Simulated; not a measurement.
Timings for Si2N2H7F: LDA, CCSD(T) and more

Si2N2H7F (SMILES N[Si](N)(F)[SiH3]) has 12 atoms, and is taken here as neutral and with spin multiplicity 1. A run at the CCSD(T)/def2-TZVPP level (275 basis functions) took 2.8 min, on 4 threads of an AMD EPYC 7B13 (Zen 3).

Neighbour distances include: Si–Si 2.34 Å, Si–F 1.61 Å, Si–N 1.70 to 1.71 Å, Si–H 1.49 Å. Single points, run with an electronic-structure code. Each run used 4 threads of an AMD EPYC 7B13 (Zen 3).

Method        Basis                       Energy (hartree)  Correlation energy (hartree)  HOMO–LUMO gap (eV)  Dipole (D)  Wall time  Notes
LDA           def2-TZVPP (275 functions)  −788.90660        –                             5.55                –           1.4 s
BLYP-D4       def2-TZVPP (275 functions)  −792.75764        –                             5.61                –           2.2 s
B97M-V        def2-TZVPP (275 functions)  −792.59490        –                             6.05                –           7.0 s
r²SCAN-D4     def2-TZVPP (275 functions)  −792.64425        –                             6.18                2.02        4.0 s      also forces
CAM-B3LYP-D4  def2-TZVPP (275 functions)  −792.74988        –                             10.09               –           3.7 s
HSE06-D4      def2-TZVPP (275 functions)  −792.31085        –                             6.94                –           3.4 s
PBE0-D4       def2-TZVPP (275 functions)  −792.33467        –                             7.71                –           3.2 s
PBE-QIDH      def2-TZVPP (275 functions)  −792.13402        –                             –                   –           6.0 s      13 frozen orbitals
MP2           def2-QZVPP (521 functions)  −791.56815        −0.99944                      –                   –           24 s       13 frozen orbitals
RPA@PBE       def2-TZVPP (275 functions)  −791.99155        −1.51860                      –                   –           6.5 s      13 frozen orbitals
CCSD(T)       def2-TZVPP (275 functions)  −791.54262        −1.00306                      –                   –           2.8 min    13 frozen orbitals

With matching settings and hardware, PBE-QIDH/def2-TZVPP took about 4.4 times as long as LDA/def2-TZVPP, RPA@PBE/def2-TZVPP about 4.8 times and CCSD(T)/def2-TZVPP about 120 times. No ratio to LDA/def2-TZVPP is drawn for r²SCAN-D4/def2-TZVPP or MP2/def2-QZVPP, since the runs differ in settings.

The CCSD(T)/def2-TZVPP run was launched with:
    dft run in.yaml --threads 4 --pin off --events-out ev --progress --plain --max-ram 10444MiB

Each time is the wall time of a single run on a shared host, where other jobs can slow it. The times of the program are those of a development build of December 2026. Unless noted, its times include a search for a lower state from other starts. Results belong to these settings; their convergence is not shown here.
